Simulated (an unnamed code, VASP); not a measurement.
# What PBE and HSE06 cost for In14GaO24

The system is a supercell of composition In14GaO24 with a charge of −3 per cell. A run at the HSE06 level (39 atoms, 1×1×1 shifted k mesh) took 24 s in the unnamed code, on 8 threads of an Intel Xeon 6975P-C (Granite Rapids).

Cell: 39 atoms, edges of 8.910 Å, angles of 109.5°, 13.96 Å³ per atom. Single points with forces, computed with the unnamed code. Settings: no spin polarisation. Each run used 8 threads of an Intel Xeon 6975P-C (Granite Rapids).

| Method | Basis | k mesh | Gap (eV) | Largest force (eV/Å) | Wall time |
| --- | --- | --- | --- | --- | --- |
| LDA | PAW (an earlier set), 420 eV | 1×1×1 shifted | 3.10 | 0.541 | 2.1 s |
| PBE | PAW (an earlier set), 420 eV | 2×2×2 shifted | 1.97 | 0.041 | 5.4 s |
| r²SCAN | PAW (an earlier set), 500 eV | 1×1×1 shifted | 3.70 | 0.358 | 3.8 s |
| HSE06 | PAW (an earlier set), 420 eV | 1×1×1 shifted | 4.74 | 0.554 | 24 s |

On like hardware and at like settings, HSE06 took about 11 times as long as LDA. No ratio to LDA is drawn for r²SCAN, since the runs differ in settings. The gap is 1.64 eV wider with HSE06 than with LDA.

Cell: 39 atoms, edges of 8.910 Å, angles of 109.5°, 13.96 Å³ per atom. Its atoms' positions may differ from those above. Single points with forces and stress, computed with VASP 6.6.1. Settings: a 1×1×1 k mesh; no spin polarisation.

| Method | Basis | Largest force (eV/Å) | Notes |
| --- | --- | --- | --- |
| PBE | PAW (Ga_d, In_d, O), 520 eV | 0.035 |  |
| r²SCANh | PAW (Ga_d, In_d, O), 580 eV | 0.326 | PRECFOCK = Fast |

The HSE06 run was launched with `dft run input.yaml --threads 8 --pin off --max-ram 18841MiB --backend cpu --events-out ev --progress --plain --runs-dir out`.

Each time is the wall time of a single run on a shared host, where other jobs can slow it. The unnamed code was a development build of December 2026, and later builds may differ in speed. Gaps lie between the cell's highest filled and lowest empty level on the k mesh. The 1×1×1 mesh is coarse, and a denser one would cost more. Results belong to these settings; their convergence is not shown here.
